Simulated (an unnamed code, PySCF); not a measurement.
C2H3F3O at 12 levels of theory: results, times and hardware

C2H3F3O has 9 atoms, and is taken here with a charge of +1 and with spin multiplicity 2. A run at the CCSD(T)/def2-TZVPP level (228 basis functions) took 7.5 s in the unnamed code, on one NVIDIA H100 GPU and 2 threads of an AMD EPYC 7R13 (Zen 3).

Neighbour distances include: C–F 1.33 to 1.34 Å, C–O 1.39 Å, C–C 1.51 Å, O–H 0.96 Å. Single points, run with the unnamed code. Settings: unrestricted.

Method     Basis                       Energy (hartree)  Correlation energy (hartree)  Wall time  Hardware                                            Notes
PBE-D4     def2-TZVPP (228 functions)  −452.11776        –                             7.0 s      2 threads, AMD EPYC 7R13 (Zen 3)
r²SCAN-D4  def2-TZVPP (228 functions)  −452.36436        –                             13 s       2 threads, AMD EPYC 7R13 (Zen 3)
HF         3-21G (60 functions)        −447.82228        –                             1.5 s      1 thread, Arm Neoverse V1
B3LYP-D4   def2-TZVPP (228 functions)  −452.56001        –                             6.5 s      2 threads, AMD EPYC 7R13 (Zen 3)
PBE0-D4    def2-TZVPP (228 functions)  −452.10624        –                             8.6 s      2 threads, AMD EPYC 7R13 (Zen 3)
ωB97M-V    def2-TZVPP (228 functions)  −452.42820        –                             21 s       2 threads, AMD EPYC 7R13 (Zen 3)
B2PLYP     def2-TZVPP (228 functions)  −452.27267        –                             12 s       2 threads, AMD EPYC 7R13 (Zen 3)                    6 frozen orbitals
MP2        def2-QZVPP (432 functions)  −451.85972        −1.36268                      4.5 s      1 × NVIDIA H100 + 2 threads, AMD EPYC 7R13 (Zen 3)  6 frozen orbitals
CCSD(T)    def2-TZVPP (228 functions)  −451.80519        −1.32786                      7.5 s      1 × NVIDIA H100 + 2 threads, AMD EPYC 7R13 (Zen 3)  6 frozen orbitals

No ratio to PBE-D4/def2-TZVPP is drawn for the higher levels, because of different hardware or settings or searches for a lower state.

Another geometry was used too. Neighbour distances include: C–F 1.28 to 1.29 Å, C–O 1.31 Å, C–C 1.83 Å, O–H 0.98 Å. Single points, run with PySCF 2.14.0 (with in-house routines). Settings: unrestricted; density fitting.

Method       Basis                         Energy (hartree)  Hardware                         Notes
LDA          6-31G* (90 functions)         −449.34050        1 thread, Arm Neoverse V1        continuum solvent, water
M06-L        def2-SVPD (156 functions)     −451.99965        1 thread, Arm Neoverse V1
PBE0-D3(BJ)  ma-def2-TZVP (228 functions)  −452.12965        1 thread, AMD EPYC 7B13 (Zen 3)

No ratio to LDA/6-31G* is drawn for M06-L/def2-SVPD or PBE0-D3(BJ)/ma-def2-TZVP, since the runs differ in hardware or settings.

The CCSD(T)/def2-TZVPP run was launched with:
    dft run in.yaml --threads 2 --pin off --events-out ev --progress --plain --max-ram 22528MiB --backend cuda --devices 0, --max-vram 18GiB

Each time is the wall time of a single run on a shared host, where other jobs can slow it. Other jobs may have used the GPU too. The times of the unnamed code are those of a development build of December 2026. Unless noted, its times include a search for a lower state from other starts. Results belong to these settings; their convergence is not shown here.
